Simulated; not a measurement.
# AsNH: results and run times by method

AsNH has 3 atoms, and is taken here with a charge of +1 and with spin multiplicity 3, which need not be its ground state. A run at the CCSD(T)/def2-QZVPP level (176 basis functions) took 3.9 min, on 1 thread of an Arm Neoverse V1.

Neighbour distances: As–N 1.95 Å, As–H 1.53 Å. Single points, run with an electronic-structure code. Settings: def2-QZVPP (176 functions). Each run used 1 thread of an Arm Neoverse V1.

| Method | Energy (hartree) | Correlation energy (hartree) | Wall time | Notes |
| --- | --- | --- | --- | --- |
| BLYP | −2290.85818 | – | 26 s | unrestricted |
| PBE | −2290.40680 | – | 26 s | unrestricted |
| B97M-V | −2290.37543 | – | 47 s | unrestricted |
| r²SCAN | −2290.75890 | – | 47 s | unrestricted |
| HF | −2288.89032 | – | 51 s | unrestricted |
| B3LYP | −2290.84605 | – | 21 s | unrestricted |
| PBE0 | −2290.46289 | – | 26 s | unrestricted |
| ωB97M-V | −2290.65552 | – | 73 s | unrestricted |
| B2PLYP | −2290.35064 | – | 55 s | 15 frozen orbitals; unrestricted |
| CCSD(T) | −2289.17473 | −0.30235 | 3.9 min | 15 frozen orbitals; restricted open-shell |

No ratio to PBE is drawn for the higher levels, because of different settings or searches for a lower state. ⟨S²⟩ of the unrestricted determinant reaches 2.92, against 2.00 for a pure spin state.

The CCSD(T) run was launched with `dft run in.yaml --threads 1 --pin off --events-out ev --progress --plain --max-ram 2393MiB`.

Each time is the wall time of a single run on a shared host, where other jobs can slow it. The times of the program are those of a development build of December 2026. Unless noted, its times include a search for a lower state from other starts. Results belong to these settings; their convergence is not shown here.
